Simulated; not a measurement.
# Timings for As5Te: PBE, RPA@PBE and more

As5Te has 6 atoms, and is taken here with a charge of −1 and with spin multiplicity 1. A run at the RPA@PBE/def2-SVPD level (225 basis functions) needed 16 s, on 4 threads of an Arm Neoverse V1, building on an earlier run. Every run below took under a minute.

Neighbour distances: As–Te 2.47 Å, As–As 2.31 to 2.33 Å. Single points, computed with an electronic-structure code. Settings: no search from other starts; core potential; started from an earlier run. Each run used 4 threads of an Arm Neoverse V1.

| Method | Basis | Energy (hartree) | Correlation energy (hartree) | HOMO–LUMO gap (eV) | Wall time | Notes |
| --- | --- | --- | --- | --- | --- | --- |
| PBE-D4 | def2-SVPD (225 functions) | −11444.61951 | – | 1.79 | 6.0 s |  |
| r²SCAN-D4 | def2-TZVPD (329 functions) | −11447.72496 | – | 1.93 | 21 s |  |
| B3LYP-D4 | def2-TZVPD (329 functions) | −11447.96314 | – | 2.74 | 24 s |  |
| PBE0-D4 | def2-SVPD (225 functions) | −11444.93501 | – | 3.04 | 14 s |  |
| MP2 | def2-SVPD (225 functions) | −11438.10994 | −1.33302 | – | 18 s | 49 frozen orbitals |
| RPA@PBE | def2-SVPD (225 functions) | −11438.53372 | −1.85518 | – | 16 s | 49 frozen orbitals |

No ratio to PBE-D4/def2-SVPD is drawn for the higher levels, because of different settings or a start from an earlier run.

The RPA@PBE/def2-SVPD run was launched with `dft run in.yaml --threads 4 --pin off --events-out ev --progress --plain --max-ram 4787MiB`.

Each time is the wall time of a single run on a host shared with other jobs, which makes it rough. The times of the program are those of a development build of December 2026. Results belong to these settings; their convergence is not shown here.
